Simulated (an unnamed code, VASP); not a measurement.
Ag2TlBr3: PBEsol and r²SCAN

The system is a crystal of composition Ag2TlBr3. A relaxation of cell and atoms at the r²SCAN+rVV10 level (6 atoms, 6×6×2 k mesh) finished in 3.8 min in the unnamed code, on 2 threads of an AMD EPYC (Zen 3).

Starting cell: 6 atoms, space group P3m1, edges of 4.408, 4.408 and 11.930 Å, angles of 90°, 90° and 120°, 33.46 Å³ per atom. Relaxation of cell and atoms, run with the unnamed code. Further output: fields on a grid. Settings: plane waves to 500 eV with PAW; a 6×6×2 k mesh; no spin polarisation. r²SCAN+rVV10 took 3.8 min on 2 threads of an AMD EPYC (Zen 3). Result: relaxed volume 34.04 Å³/atom, gap 1.95 eV.

The cell is the same as at the start above. Single point with forces and stress, computed with VASP 6.6.1. Settings: plane waves to 520 eV with PAW (Ag, Br, Tl_d); a 6×6×2 k mesh; no spin polarisation; PBEsol with 1 MPI rank on an Intel Xeon Platinum 8259CL (Cascade Lake). Result: gap 1.46 eV, pressure 0.0 GPa, largest force 0.006 eV/Å.

The r²SCAN+rVV10 run was launched with:
    dft run input.yaml --threads 2 --pin off --max-ram 2211MiB --backend cpu --events-out ev --progress --plain --runs-dir out

Each time is the wall time of a single run on a shared host, where other jobs can slow it. The times of the unnamed code are those of a development build of December 2026. Gaps are read on the k mesh, which can miss the band edges. The results hold for the settings shown, and need not be converged.
